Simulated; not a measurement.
# Si2NH8S at 2 levels of theory: results, times and hardware

Si2NH8S (SMILES [SiH3]N[SiH2][SH2+]) has 12 atoms, and is taken here with a charge of +1 and with spin multiplicity 1. A run at the r²SCAN-D4/def2-SVP level (108 basis functions) needed 1.7 s, on 2 threads of an Arm Neoverse V2. Every run below took under ten seconds.

Neighbour distances include: Si–S 2.50 Å, Si–N 1.68 to 1.81 Å, S–H 1.33 to 1.34 Å, Si–H 1.45 to 1.46 Å. Single points, computed with an electronic-structure code. Hardware for each run: 2 threads of an Arm Neoverse V2.
- r²SCAN-D4 (def2-SVP, 108 functions; no search from other starts): 1.7 s; energy −1036.05110 hartree
- HF (STO-3G, 40 functions): 0.14 s; energy −1022.66116 hartree

No cost ratio is given, since the runs differ in settings.

The r²SCAN-D4/def2-SVP run was launched with `dft run input.yaml --threads 2 --pin off --max-ram 4350MiB --events-out events.jsonl --progress --plain --runs-dir runs`.

Times are wall-clock times, each measured once on a shared host, where other jobs can slow it. The times of the program are those of a development build of December 2026. Unless noted, its times include a search for a lower state from other starts. Results belong to these settings; their convergence is not shown here.
